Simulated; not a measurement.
What LDA and CCSD(T) cost for CuPBrF3

CuPBrF3 (SMILES F[P+](F)(F)[Cu-][Br]) has 6 atoms, and is taken here as neutral and with spin multiplicity 1. A run at the CCSD(T)/def2-TZVPP level (247 basis functions) needed 6.8 min, on 4 threads of an Arm Neoverse V2.

Neighbour distances: Cu–Br 2.21 Å, Cu–P 2.13 Å, P–F 1.55 Å. Single points, run with an electronic-structure code. Each one ran with 4 threads of an Arm Neoverse V2.

Method     Basis                       Energy (hartree)  Correlation energy (hartree)  HOMO–LUMO gap (eV)  Dipole (D)  Wall time  Notes
LDA        def2-TZVPP (247 functions)  −4846.47714       –                             3.52                –           1.4 s
revPBE-D4  def2-TZVPP (247 functions)  −4855.43928       –                             3.64                –           2.2 s
B97M-V     def2-TZVPP (247 functions)  −4854.91824       –                             3.97                –           10 s
r²SCAN-D4  def2-TZVPP (247 functions)  −4855.75366       –                             3.99                4.72        6.0 s      also forces
HSE06-D4   def2-TZVPP (247 functions)  −4854.94825       –                             4.73                –           5.5 s
PBE0-D4    def2-TZVPP (247 functions)  −4854.96519       –                             5.50                –           4.9 s
ωB97X-V    def2-TZVPP (247 functions)  −4855.36219       –                             9.89                –           10 s
PBE-QIDH   def2-TZVPP (247 functions)  −4854.27966       –                             –                   –           7.5 s      26 frozen orbitals
MP2        def2-QZVPP (430 functions)  −4852.99814       −2.14110                      –                   –           23 s       26 frozen orbitals
RPA@PBE    def2-TZVPP (247 functions)  −4852.99821       −2.38394                      –                   –           8.5 s      26 frozen orbitals
CCSD(T)    def2-TZVPP (247 functions)  −4852.43458       −1.69341                      –                   –           6.8 min    26 frozen orbitals

With matching settings and hardware, PBE-QIDH/def2-TZVPP took about 5.6 times as long as LDA/def2-TZVPP, RPA@PBE/def2-TZVPP about 6.3 times and CCSD(T)/def2-TZVPP about 300 times. No ratio to LDA/def2-TZVPP is drawn for r²SCAN-D4/def2-TZVPP or MP2/def2-QZVPP, since the runs differ in settings.

The CCSD(T)/def2-TZVPP run was launched with:
    dft run in.yaml --threads 4 --pin off --events-out ev --progress --plain --max-ram 11315MiB

Each time is the wall time of a single run on a shared host, where other jobs can slow it. The times of the program are those of a development build of December 2026. Unless noted, its times include a search for a lower state from other starts. Results belong to these settings; their convergence is not shown here.
